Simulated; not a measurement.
# The cost of calculations on MnRhCl6

The system is a crystal of composition MnRhCl6. A run at the r²SCAN level (8 atoms, 8×8×8 k mesh) finished in 6.9 min, on 1 thread of an Intel Xeon Platinum 8259CL (Cascade Lake). Every run below took under ten minutes.

Cell: 8 atoms, space group Fm-3m, edges of 6.757 Å, angles of 60°, 27.27 Å³ per atom. Single points with forces, stress and populations, computed with an electronic-structure code. Settings: spin-polarised. Each one ran with 1 thread of an Intel Xeon Platinum 8259CL (Cascade Lake).
- PBE (plane waves to 420 eV with PAW; 4×4×4 mesh): 30 s; no gap, pressure −0.1 GPa, largest force 0.030 eV/Å, net moment 5.42 μB
- r²SCAN (plane waves to 500 eV with PAW; 8×8×8 mesh; also bands on a path, DOS, Bader charges and fields on a grid): 6.9 min; no gap, pressure −0.5 GPa, largest force 0.294 eV/Å, net moment 5.83 μB

No ratio is drawn from the two times, since the runs differ in settings.

The r²SCAN run was launched with `dft run input.yaml --threads 1 --pin off --max-ram 2560MiB --backend cpu --events-out ev --progress --plain --runs-dir out`.

Each time is the wall time of a single run on a shared host, where other jobs can slow it. The program was a development build of December 2026, and later builds may differ in speed. With spin, its times can include a search for a lower state. Some runs may not have reached the lowest state. Results belong to these settings; their convergence is not shown here.
